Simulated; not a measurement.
# The cost of calculations on ZnGeSi2H2

ZnGeSi2H2 has 6 atoms, and is taken here as neutral and with spin multiplicity 1. A run at the CCSD(T)/def2-SVP level (109 basis functions) needed 17 s, on 2 threads of an Arm Neoverse V2.

Neighbour distances include: Zn–Ge 2.46 Å, Ge–Si 2.34 Å, Zn–Si 2.38 to 2.86 Å, Si–Si 2.26 Å. Single points, computed with an electronic-structure code. Hardware for each run: 2 threads of an Arm Neoverse V2.

| Method | Basis | Energy (hartree) | Correlation energy (hartree) | Wall time | Notes |
| --- | --- | --- | --- | --- | --- |
| MP2 | def2-TZVPP (224 functions) | −4433.43404 | −1.30703 | 12 s | 24 frozen orbitals |
| CCSD(T) | def2-SVP (109 functions) | −4432.22645 | −0.80895 | 17 s | 24 frozen orbitals |

No ratio is drawn from the two times, since the runs differ in settings.

The CCSD(T)/def2-SVP run was launched with `dft run input.yaml --threads 2 --pin off --max-ram 4350MiB --events-out events.jsonl --progress --plain --runs-dir runs`.

Each time is the wall time of a single run on a shared host, where other jobs can slow it. The times of the program are those of a development build of December 2026. Unless noted, its times include a search for a lower state from other starts. Results belong to these settings; their convergence is not shown here.
